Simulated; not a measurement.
# The cost of calculations on C2H8ClInSi

C2H8ClInSi has 13 atoms, and is taken here with a charge of +1 and with spin multiplicity 2. A run at the CCSD(T)/def2-TZVPP level (308 basis functions) needed 53 s, on one NVIDIA H100 GPU and 2 threads of an AMD EPYC 7R13 (Zen 3).

Neighbour distances include: In–Si 2.59 Å, Si–Cl 2.08 Å, Si–C 1.88 Å, C–C 1.52 Å. Single points, computed with an electronic-structure code. Settings: unrestricted; core potential. Each one ran with one NVIDIA H100 GPU and 2 threads of an AMD EPYC 7R13 (Zen 3).

| Method | Basis | Energy (hartree) | Correlation energy (hartree) | Wall time | Notes |
| --- | --- | --- | --- | --- | --- |
| PBE-D4 | def2-TZVPP (308 functions) | −1020.18124 | – | 9.0 s |  |
| r²SCAN-D4 | def2-TZVPP (308 functions) | −1020.59003 | – | 9.5 s |  |
| B3LYP-D4 | def2-TZVPP (308 functions) | −1020.74865 | – | 7.5 s |  |
| PBE0-D4 | def2-TZVPP (308 functions) | −1020.25594 | – | 9.0 s |  |
| ωB97M-V | def2-TZVPP (308 functions) | −1020.46057 | – | 22 s |  |
| B2PLYP | def2-TZVPP (308 functions) | −1020.06831 | – | 14 s | 16 frozen orbitals |
| MP2 | def2-QZVPP (576 functions) | −1019.01528 | −1.16955 | 13 s | 16 frozen orbitals |
| CCSD(T) | def2-TZVPP (308 functions) | −1018.85023 | −1.03170 | 53 s | 16 frozen orbitals |

No ratio to PBE-D4/def2-TZVPP is drawn for the higher levels, because of different settings or searches for a lower state.

The CCSD(T)/def2-TZVPP run was launched with `dft run in.yaml --threads 2 --pin off --events-out ev --progress --plain --max-ram 22528MiB --backend cuda --devices 0, --max-vram 18GiB`.

Each time is the wall time of a single run on a host shared with other jobs, which makes it rough. Other jobs may have used the GPU too. The program was a development build of December 2026, and later builds may differ in speed. Unless noted, its times include a search for a lower state from other starts. Results belong to these settings; their convergence is not shown here.
